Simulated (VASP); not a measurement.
# La3P at 2 levels of theory: results, times and hardware

The system is a crystal of composition La3P. A relaxation of cell and atoms at the r²SCAN level (4 atoms, 4×4×4 k mesh) took 11 min in VASP, with 1 MPI rank on an Intel Xeon.

Starting cell: 4 atoms, space group Fm-3m, edges of 5.705 Å, angles of 60°, 32.82 Å³ per atom. Relaxations of cell and atoms, computed with VASP 6.6.1. Settings: a 4×4×4 k mesh; no spin polarisation.

| Method | Basis | Relaxed volume (Å³/atom) | Gap (eV) | Wall time | Hardware |
| --- | --- | --- | --- | --- | --- |
| PBE | PAW (La, P), 600 eV | 27.77 | none | 2.3 min | 1 MPI rank, Intel Xeon Platinum 8559C (Emerald Rapids) |
| r²SCAN | PAW (La, P), 550 eV | 27.22 | none | 11 min | 1 MPI rank, Intel Xeon |

No ratio is drawn from the two times, since the runs differ in hardware and settings. The time of r²SCAN includes a first relaxation with PBE, which took 87 s.

Each step of the r²SCAN run was launched with `mpirun -np 1 vasp_std > vasp.out`.

Each time is the wall time of a single run on a host shared with other jobs, which makes it rough. Results belong to these settings; their convergence is not shown here.
